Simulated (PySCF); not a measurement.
# Timings for CaSi2H6O: ωB97X and PBE0

CaSi2H6O has 10 atoms, and is taken here with a charge of +2 and with spin multiplicity 1. An NMR calculation at the PBE0/pcSseg-1 level (133 basis functions) finished in 4.9 s in PySCF, on 1 thread of an AMD EPYC 9R45 (Zen 5). Every run below took under ten seconds.

Neighbour distances: Si–O 1.56 to 1.75 Å, Ca–H 1.88 Å, Si–H 1.47 to 1.48 Å. No bond of normal length joins Si2H5O and CaH, which come within 23.03 Å. NMR calculation, computed with PySCF 2.14.0 (with in-house routines). Settings: pcSseg-1 (133 functions); density fitting. PBE0 took 4.9 s on 1 thread of an AMD EPYC 9R45 (Zen 5). Result: mean H shielding 24.86 ppm, HOMO–LUMO gap 3.56 eV.

The geometry is the same as above. Single point, computed with PySCF 2.14.0 (with in-house routines). Settings: def2-TZVP (177 functions); density fitting. ωB97X-D3(BJ) took 4.3 s on 1 thread of an AMD EPYC 9R45 (Zen 5). Result: energy −1334.98845 hartree, HOMO–LUMO gap 8.04 eV.

Each time is the wall time of a single run on a shared host, where other jobs can slow it. Results belong to these settings; their convergence is not shown here.
